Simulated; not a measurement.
# Si11 at 7 levels of theory: results, times and hardware

Si11 has 11 atoms, and is taken here with a charge of −1 and with spin multiplicity 4, which need not be its ground state. A run at the MP2/def2-SVPD level (264 basis functions) took 39 s, on 4 threads of an Arm Neoverse V2, building on an earlier run.

Neighbour distances: Si–Si 2.28 to 2.74 Å. Single points, run with an electronic-structure code. Settings: unrestricted; no search from other starts. Hardware for each run: 4 threads of an Arm Neoverse V2.

| Method | Basis | Energy (hartree) | Correlation energy (hartree) | Wall time | Notes |
| --- | --- | --- | --- | --- | --- |
| LDA | def2-SVP (198 functions) | −3170.85521 | – | 4.5 s | started from an earlier run |
| PBE-D4 | def2-SVP (198 functions) | −3181.91781 | – | 11 s | started from an earlier run |
| r²SCAN-D4 | def2-SVP (198 functions) | −3183.17771 | – | 30 s | started from an earlier run |
| HF | STO-3G (99 functions) | −3141.09164 | – | 5.5 s |  |
| B3LYP-D4 | def2-SVP (198 functions) | −3183.62633 | – | 18 s | started from an earlier run |
| PBE0-D4 | def2-SVP (198 functions) | −3182.16113 | – | 20 s | started from an earlier run |
| MP2 | def2-SVPD (264 functions) | −3178.20243 | −1.13719 | 39 s | 55 frozen orbitals; started from an earlier run |

No ratio to PBE-D4/def2-SVP is drawn for the higher levels, because of different settings or a start from an earlier run. The highest filled level lies above zero in at least one run, where the extra charge is then held only by the finite basis. ⟨S²⟩ of the unrestricted determinant reaches 4.41, against 3.75 for a pure spin state.

The MP2/def2-SVPD run was launched with `dft run in.yaml --threads 4 --pin off --events-out ev --progress --plain --max-ram 6963MiB`.

Times are wall-clock times, each measured once on a shared host, where other jobs can slow it. The program was a development build of December 2026, and later builds may differ in speed. Results belong to these settings; their convergence is not shown here.
